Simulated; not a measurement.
NaCaSnHS: results and run times by method

NaCaSnHS has 5 atoms, and is taken here as neutral and with spin multiplicity 3, which need not be its ground state. A run at the CCSD(T)/def2-TZVP level (161 basis functions) needed 4.6 min, on 2 threads of an Intel Xeon at 2.7 GHz. Every run below took under five minutes.

Neighbour distances include: Ca–Sn 3.39 Å, Sn–S 2.60 Å, Na–Sn 3.25 Å, Ca–S 2.58 Å. Single points, run with an electronic-structure code. Settings: unrestricted; core potential. Hardware for each run: 2 threads of an Intel Xeon at 2.7 GHz.

Method   Basis                       Energy (hartree)  Correlation energy (hartree)  Dipole (D)  Wall time  Notes
PBE0     def2-TZVPD (182 functions)  −1452.66601       –                             4.71        16 s       also forces
CCSD(T)  def2-TZVP (161 functions)   −1451.09979       −0.90618                      –           4.6 min    15 frozen orbitals

No cost ratio is given, since the runs differ in settings.

The CCSD(T)/def2-TZVP run was launched with:
    dft run input.yaml --threads 2 --pin off --max-ram 4350MiB --events-out events.jsonl --progress --plain --runs-dir runs

Each time is the wall time of a single run on a shared host, where other jobs can slow it. The times of the program are those of a development build of December 2026. Unless noted, its times include a search for a lower state from other starts. The results hold for the settings shown, and need not be converged.
